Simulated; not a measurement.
What PBEsol and r²SCAN cost for Ti2Ge3Si

The system is a crystal of composition Ti2Ge3Si. A relaxation of cell and atoms at the r²SCAN level (12 atoms, 8×6×6 k mesh) took 15 min, on 2 threads of an Intel Xeon at 2.5 GHz (Skylake/Cascade Lake).

Starting cell: 12 atoms, space group C222, edges of 4.969, 6.087 and 6.087 Å, angles of 91.1°, 90° and 90°, 15.34 Å³ per atom. Relaxation of cell and atoms, run with an electronic-structure code. Further output: fields on a grid. Settings: plane waves to 500 eV with PAW; an 8×6×6 k mesh; no spin polarisation. r²SCAN took 15 min on 2 threads of an Intel Xeon at 2.5 GHz (Skylake/Cascade Lake). Result: relaxed volume 15.36 Å³/atom, no gap.

Starting cell: 12 atoms, space group C222, edges of 4.935, 6.051 and 6.051 Å, angles of 91.6°, 90° and 90°, 15.05 Å³ per atom. Relaxation of cell and atoms, computed with an electronic-structure code. Settings: plane waves to 420 eV with PAW; an 8×6×6 k mesh; no spin polarisation. PBEsol took 1.7 min on 2 threads of an Intel Xeon 6975P-C (Granite Rapids). Result: relaxed volume 15.06 Å³/atom, no gap.

The r²SCAN run was launched with:
    dft run input.yaml --threads 2 --pin off --max-ram 5120MiB --backend cpu --events-out ev --progress --plain --runs-dir out

Times are wall-clock times, each measured once on a shared host, where other jobs can slow it. The program was a development build of December 2026, and later builds may differ in speed. Results belong to these settings; their convergence is not shown here.
